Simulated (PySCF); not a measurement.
# How long does CCSD(T) take for AlSiH3OBr2?

AlSiH3OBr2 has 8 atoms, and is taken here as neutral and with spin multiplicity 1. A run at the CCSD(T)/def2-TZVPP level (253 basis functions) took 14 min in PySCF, on 2 threads of an AMD EPYC 7R32 (Zen 2).

Neighbour distances: Al–Br 2.23 Å, Si–O 1.63 Å, Al–O 1.66 Å, Si–H 1.49 Å. Single points, run with PySCF 2.14.0. Settings: def2-TZVPP (253 functions); density fitting. Hardware for each run: 2 threads of an AMD EPYC 7R32 (Zen 2).

| Method | Energy (hartree) | Correlation energy (hartree) | HOMO–LUMO gap (eV) | Dipole (D) | Wall time | Notes |
| --- | --- | --- | --- | --- | --- | --- |
| PBE-D4 | −5756.40859 | – | 5.16 | 0.69 | 23 s |  |
| SVWN5 | −5747.70746 | – | 5.01 | 0.80 | 17 s |  |
| r²SCAN-D4 | −5757.43895 | – | 5.92 | 0.77 | 34 s |  |
| B3LYP-D4 | −5757.66862 | – | 6.79 | 0.79 | 16 s |  |
| PBE0-D4 | −5756.64470 | – | 7.32 | 0.79 | 16 s |  |
| ωB97M-V | −5757.20930 | – | 11.21 | 0.81 | 79 s |  |
| B2PLYP | −5756.43761 | – | – | – | 17 s | 39 frozen orbitals |
| MP2 | −5753.35255 | −0.74067 | – | – | 6.0 s | 39 frozen orbitals |
| CCSD(T) | −5753.43316 | −0.82129 | – | – | 14 min | 39 frozen orbitals |

At the same numerical settings on the same kind of machine, B2PLYP took about 0.73 times as long as PBE-D4, MP2 about 0.27 times and CCSD(T) about 38 times. A ratio under one can come from fewer iterations or a quieter host. MP2 gives 90 % of the correlation energy of CCSD(T).

The CCSD(T) run was launched with `python input.py`.

Each time is the wall time of a single run on a host shared with other jobs, which makes it rough. Results belong to these settings; their convergence is not shown here.
